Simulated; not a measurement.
# Timings for Sr8Ti8SiO24: PBEsol and r²SCAN

The system is a supercell of composition Sr8Ti8SiO24. A run at the r²SCAN level (41 atoms, 1×1×1 shifted k mesh) needed 63 s, on 7 threads of an Arm Neoverse V2. Every run below took under five minutes.

Starting cell: 41 atoms, edges of 7.783 Å, angles of 90°, 11.50 Å³ per atom. Relaxation of the atoms, computed with an electronic-structure code. Further output: populations. Settings: plane waves to 420 eV with PAW; a 1×1×1 shifted k mesh; no spin polarisation; symmetry off. PBEsol took 49 s on 8 threads of an Intel Xeon Platinum 8259CL (Cascade Lake). Result: gap 0.08 eV.

Cell: 41 atoms, edges of 7.783 Å, angles of 90°, 11.50 Å³ per atom. Its atoms' positions may differ from those above. Single point with forces, populations and analysis of states, computed with an electronic-structure code. Settings: plane waves to 500 eV with PAW; a 1×1×1 shifted k mesh; spin-polarised; symmetry off. r²SCAN took 63 s on 7 threads of an Arm Neoverse V2. Result: gap 0.28 eV, largest force 0.156 eV/Å, net moment 2.00 μB.

The r²SCAN run was launched with `dft run in.yaml --threads 7 --pin off --max-ram 13300MiB --runs-dir r --events-out ev --progress --plain`.

Times are wall-clock times, each measured once on a shared host, where other jobs can slow it. The times of the program are those of a development build of December 2026. With spin, its times can include a search for a lower state. Gaps lie between the cell's highest filled and lowest empty level on the k mesh. The 1×1×1 mesh is coarse, and a denser one would cost more. The results hold for the settings shown, and need not be converged.
